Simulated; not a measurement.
GaAlPH: results and run times by method

GaAlPH has 4 atoms, and is taken here as neutral and with spin multiplicity 3, which need not be its ground state. A run at the CCSDT(Q)/cc-pVDZ level (68 basis functions) took 31 s, on one NVIDIA H100 GPU and 2 threads of an AMD EPYC 7R13 (Zen 3). Every run below took under a minute.

Neighbour distances: Ga–P 2.07 Å, Ga–Al 2.35 Å, Al–H 1.58 Å. Single points, computed with an electronic-structure code. Settings: cc-pVDZ (68 functions).

Method    Energy (hartree)  Correlation energy (hartree)  Dipole (D)  Wall time  Hardware                                            Notes
PBE       −2508.51944       –                             –           15 s       1 thread, AMD EPYC 7R13 (Zen 3)                     unrestricted
revPBE    −2508.85162       –                             –           16 s       1 thread, AMD EPYC 7R13 (Zen 3)                     unrestricted
r²SCAN    −2509.03963       –                             2.86        40 s       1 thread, AMD EPYC 7R13 (Zen 3)                     unrestricted; also forces
HF        −2506.37493       –                             –           10 s       1 thread, AMD EPYC 7R13 (Zen 3)                     unrestricted
B3LYP     −2509.18882       –                             –           18 s       1 thread, AMD EPYC 7R13 (Zen 3)                     unrestricted
PBE0      −2508.60814       –                             3.14        17 s       1 thread, AMD EPYC 7R13 (Zen 3)                     unrestricted; also forces
ωB97M-V   −2508.95262       –                             3.48        44 s       1 thread, AMD EPYC 7R13 (Zen 3)                     unrestricted; also forces
B2PLYP    −2508.42824       –                             –           13 s       1 thread, AMD EPYC 7R13 (Zen 3)                     24 frozen orbitals; unrestricted
RPA@PBE   −2506.71654       −0.38669                      –           19 s       1 thread, AMD EPYC 7R13 (Zen 3)                     24 frozen orbitals; unrestricted
CCSD(T)   −2506.61079       −0.24537                      –           39 s       1 thread, AMD EPYC 7R13 (Zen 3)                     24 frozen orbitals; restricted open-shell; also forces
CCSDT(Q)  −2506.61836       −0.24343                      –           31 s       1 × NVIDIA H100 + 2 threads, AMD EPYC 7R13 (Zen 3)  24 frozen orbitals; unrestricted

No ratio to PBE is drawn for the higher levels, because of different hardware or settings or searches for a lower state. ⟨S²⟩ of the unrestricted determinant reaches 2.41, against 2.00 for a pure spin state. The T1 diagnostic reaches 0.075, so coupled cluster is less dependable here than usual.

The CCSDT(Q) run was launched with:
    dft run in.yaml --threads 2 --pin off --events-out ev --progress --plain --max-ram 24576MiB --backend cuda --devices 0, --max-vram 18GiB

Times are wall-clock times, each measured once on a host shared with other jobs, which makes it rough. Other jobs may have used the GPU too. The program was a development build of December 2026, and later builds may differ in speed. Unless noted, its times include a search for a lower state from other starts. Results belong to these settings; their convergence is not shown here.
